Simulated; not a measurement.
How long does r²SCAN take for C2H5B2Na?

C2H5B2Na has 10 atoms, and is taken here as neutral and with spin multiplicity 1. A run at the r²SCAN-D4/def2-SVP level (96 basis functions) took 2.0 s, on 2 threads of an Arm Neoverse V1. Every run below took under ten seconds.

Neighbour distances include: Na–C 2.46 Å, Na–B 2.38 Å, C–C 1.46 Å, B–C 1.40 to 1.48 Å. Single points, computed with an electronic-structure code. Each run used 2 threads of an Arm Neoverse V1.

Method     Basis                    Energy (hartree)  Wall time  Notes
r²SCAN-D4  def2-SVP (96 functions)  −290.85131        2.0 s      no search from other starts
HF         STO-3G (34 functions)    −286.19835        0.16 s

No ratio is drawn from the two times, since the runs differ in settings.

The r²SCAN-D4/def2-SVP run was launched with:
    dft run input.yaml --threads 2 --pin off --max-ram 4350MiB --events-out events.jsonl --progress --plain --runs-dir runs

Each time is the wall time of a single run on a shared host, where other jobs can slow it. The program was a development build of December 2026, and later builds may differ in speed. Unless noted, its times include a search for a lower state from other starts. The results hold for the settings shown, and need not be converged.
